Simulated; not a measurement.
How long does r²SCAN take for Si3H3OCl?

Si3H3OCl has 8 atoms, and is taken here as neutral and with spin multiplicity 1. A run at the r²SCAN-D4/def2-SVP level (101 basis functions) took 1.4 s, on 2 threads of an Intel Xeon 6975P-C (Granite Rapids). Every run below took under ten seconds.

Neighbour distances: Si–Cl 2.10 Å, Si–Si 2.29 Å, Si–O 1.62 to 1.64 Å, Si–H 1.48 to 1.49 Å. Single points, run with an electronic-structure code. Each one ran with 2 threads of an Intel Xeon 6975P-C (Granite Rapids).

Method     Basis                     Energy (hartree)  HOMO–LUMO gap (eV)  Wall time  Notes
r²SCAN-D4  def2-SVP (101 functions)  −1405.08104       2.12                1.4 s      no search from other starts
HF         STO-3G (44 functions)     −1386.98563       –                   0.18 s

No cost ratio is given, since the runs differ in settings.

The r²SCAN-D4/def2-SVP run was launched with:
    dft run input.yaml --threads 2 --pin off --max-ram 4350MiB --events-out events.jsonl --progress --plain --runs-dir runs

Each time is the wall time of a single run on a host shared with other jobs, which makes it rough. The program was a development build of December 2026, and later builds may differ in speed. Unless noted, its times include a search for a lower state from other starts. The results hold for the settings shown, and need not be converged.
